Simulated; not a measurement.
Timings for C2H9B2N: BLYP, CCSD(T) and more

C2H9B2N (SMILES BC(C)BN) has 14 atoms, and is taken here as neutral and with spin multiplicity 1. A run at the CCSD(T)/def2-TZVPP level (281 basis functions) took 3.4 min, on 4 threads of an Arm Neoverse V2. Every run below took under five minutes.

Neighbour distances include: C–C 1.53 Å, B–N 1.39 Å, B–C 1.54 to 1.60 Å, N–H 1.01 Å. Single points, computed with an electronic-structure code. Each run used 4 threads of an Arm Neoverse V2.

Method      Basis                       Energy (hartree)  Correlation energy (hartree)  HOMO–LUMO gap (eV)  Dipole (D)  Wall time  Notes
BLYP-D4     def2-TZVPP (281 functions)  −186.09357        –                             4.56                –           2.3 s
revPBE-D4   def2-TZVPP (281 functions)  −186.14412        –                             4.56                –           2.1 s
B97M-V      def2-TZVPP (281 functions)  −186.19175        –                             5.12                –           10 s
r²SCAN-D4   def2-TZVPP (281 functions)  −186.05742        –                             5.06                2.02        4.7 s      also forces
HSE06-D4    def2-TZVPP (281 functions)  −185.93031        –                             5.95                –           2.9 s
PBE0-D4     def2-TZVPP (281 functions)  −185.94313        –                             6.74                –           2.8 s
r²SCANh-D4  def2-TZVPP (281 functions)  −186.05213        –                             5.87                –           4.7 s
PBE-QIDH    def2-TZVPP (281 functions)  −185.91042        –                             –                   –           6.0 s      5 frozen orbitals
MP2         def2-QZVPP (555 functions)  −185.72366        −0.82193                      –                   –           28 s       5 frozen orbitals
RPA@PBE     def2-TZVPP (281 functions)  −186.17292        −1.32765                      –                   –           6.0 s      5 frozen orbitals
CCSD(T)     def2-TZVPP (281 functions)  −185.75022        −0.85754                      –                   –           3.4 min    5 frozen orbitals

With matching settings and hardware, PBE-QIDH/def2-TZVPP took about 2.6 times as long as BLYP-D4/def2-TZVPP, RPA@PBE/def2-TZVPP about 2.6 times and CCSD(T)/def2-TZVPP about 89 times. No ratio to BLYP-D4/def2-TZVPP is drawn for r²SCAN-D4/def2-TZVPP or MP2/def2-QZVPP, since the runs differ in settings.

The CCSD(T)/def2-TZVPP run was launched with:
    dft run in.yaml --threads 4 --pin off --events-out ev --progress --plain --max-ram 10444MiB

Each time is the wall time of a single run on a shared host, where other jobs can slow it. The times of the program are those of a development build of December 2026. Unless noted, its times include a search for a lower state from other starts. The results hold for the settings shown, and need not be converged.
